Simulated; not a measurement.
# What PBE and RPA@PBE cost for C16H8ClCoN8

C16H8ClCoN8 has 34 atoms, and is taken here as neutral and with spin multiplicity 1. A run at the RPA@PBE/def2-SVP level (425 basis functions) needed 11 s, on one NVIDIA H100 GPU and 2 threads of an AMD EPYC 7R13 (Zen 3), building on an earlier run. Every run below took under a minute.

Neighbour distances include: Co–Cl 2.18 Å, Co–N 1.90 Å, C–N 1.32 to 1.38 Å, C–C 1.37 to 1.45 Å. Single points, computed with an electronic-structure code. Settings: no search from other starts. Each run used one NVIDIA H100 GPU and 2 threads of an AMD EPYC 7R13 (Zen 3).

| Method | Basis | Energy (hartree) | Correlation energy (hartree) | HOMO–LUMO gap (eV) | Dipole (D) | Wall time | Notes |
| --- | --- | --- | --- | --- | --- | --- | --- |
| LDA | def2-TZVP (874 functions) | −2883.09460 | – | 0.88 | – | 9.0 s | density fitting; started from an earlier run |
| PBE-D4 | def2-TZVP (874 functions) | −2894.48613 | – | 1.02 | 2.25 | 11 s | density fitting; started from an earlier run; also forces |
| r²SCAN-D4 | def2-TZVP (874 functions) | −2895.48326 | – | 1.42 | – | 12 s | density fitting; started from an earlier run |
| HF | 6-31G (272 functions) | −2886.32115 | – | 5.90 | – | 7.5 s |  |
| B3LYP-D4 | def2-TZVP (874 functions) | −2896.16472 | – | 2.53 | – | 8.5 s | density fitting; started from an earlier run |
| PBE0-D4 | def2-TZVP (874 functions) | −2894.48450 | – | 2.88 | – | 10 s | density fitting; started from an earlier run |
| MP2 | def2-SVP (425 functions) | −2889.76341 | −3.89267 | – | – | 16 s | 34 frozen orbitals; started from an earlier run |
| RPA@PBE | def2-SVP (425 functions) | −2891.44437 | −5.93848 | – | – | 11 s | 34 frozen orbitals; started from an earlier run |

No ratio to PBE-D4/def2-TZVP is drawn for the higher levels, since the runs differ in settings.

The RPA@PBE/def2-SVP run was launched with `dft run in.yaml --threads 2 --pin off --events-out ev --progress --plain --max-ram 32768MiB --backend cuda --devices 0, --max-vram 18GiB`.

Each time is the wall time of a single run on a shared host, where other jobs can slow it. Other jobs may have used the GPU too. The times of the program are those of a development build of December 2026. The results hold for the settings shown, and need not be converged.
